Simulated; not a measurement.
# What PBE and CCSD(T) cost for C2H7InSi

C2H7InSi has 11 atoms, and is taken here as neutral and with spin multiplicity 1. A run at the CCSD(T)/def2-TZVPP level (252 basis functions) needed 2.8 min, on 4 threads of an Arm Neoverse V1.

Neighbour distances: In–C 2.26 Å, Si–C 1.85 to 1.88 Å, Si–H 1.50 Å, C–H 1.09 to 1.10 Å. Single points, run with an electronic-structure code. Settings: core potential. Each one ran with 4 threads of an Arm Neoverse V1.

| Method | Basis | Energy (hartree) | Correlation energy (hartree) | HOMO–LUMO gap (eV) | Dipole (D) | Wall time | Notes |
| --- | --- | --- | --- | --- | --- | --- | --- |
| PBE-D4 | def2-TZVPP (252 functions) | −559.84705 | – | 2.42 | 1.27 | 2.7 s | also forces |
| r²SCAN-D4 | def2-TZVPP (252 functions) | −560.09833 | – | 2.81 | 1.26 | 5.5 s | also forces |
| B3LYP-D4 | def2-TZVPP (252 functions) | −560.22178 | – | 3.59 | 1.28 | 5.5 s | also forces |
| PBE0-D4 | def2-TZVPP (252 functions) | −559.88913 | – | 4.00 | – | 3.3 s |  |
| ωB97X-V | def2-TZVPP (252 functions) | −560.01249 | – | 7.74 | – | 9.0 s |  |
| B2PLYP | def2-TZVPP (252 functions) | −559.69248 | – | – | – | 6.0 s | 11 frozen orbitals |
| MP2 | def2-QZVPP (476 functions) | −558.99865 | −0.97531 | – | – | 23 s | 11 frozen orbitals |
| CCSD(T) | def2-TZVPP (252 functions) | −558.83105 | −0.82161 | – | – | 2.8 min | 11 frozen orbitals |

On like hardware and at like settings, r²SCAN-D4/def2-TZVPP took about 2.0 times as long as PBE-D4/def2-TZVPP, and B3LYP-D4/def2-TZVPP about 2.0 times. No ratio to PBE-D4/def2-TZVPP is drawn for the other higher levels, since the runs differ in settings.

The CCSD(T)/def2-TZVPP run was launched with `dft run in.yaml --threads 4 --pin off --events-out ev --progress --plain --max-ram 10444MiB`.

Each time is the wall time of a single run on a host shared with other jobs, which makes it rough. The program was a development build of December 2026, and later builds may differ in speed. Unless noted, its times include a search for a lower state from other starts. Results belong to these settings; their convergence is not shown here.
